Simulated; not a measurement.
# Timings for CH2AlSeSi: HF and r²SCAN

CH2AlSeSi has 6 atoms, and is taken here as neutral and with spin multiplicity 2. A run at the r²SCAN-D4/def2-SVP level (92 basis functions) needed 3.6 s, on 2 threads of an Arm Neoverse V2.

Neighbour distances include: Si–Se 2.39 Å, Al–Se 2.37 Å, Al–Si 2.72 Å, Si–C 1.78 Å. Single points, run with an electronic-structure code. Settings: unrestricted. Each one ran with 2 threads of an Arm Neoverse V2.

| Method | Basis | Energy (hartree) | Wall time | Notes |
| --- | --- | --- | --- | --- |
| r²SCAN-D4 | def2-SVP (92 functions) | −2972.13893 | 3.6 s | no search from other starts |
| HF | STO-3G (43 functions) | −2936.65912 | 1.1 s |  |

No cost ratio is given, since the runs differ in settings. ⟨S²⟩ of the unrestricted determinant reaches 1.49, against 0.75 for a pure spin state.

The r²SCAN-D4/def2-SVP run was launched with `dft run input.yaml --threads 2 --pin off --max-ram 4350MiB --events-out events.jsonl --progress --plain --runs-dir runs`.

Each time is the wall time of a single run on a host shared with other jobs, which makes it rough. The times of the program are those of a development build of December 2026. Unless noted, its times include a search for a lower state from other starts. The results hold for the settings shown, and need not be converged.
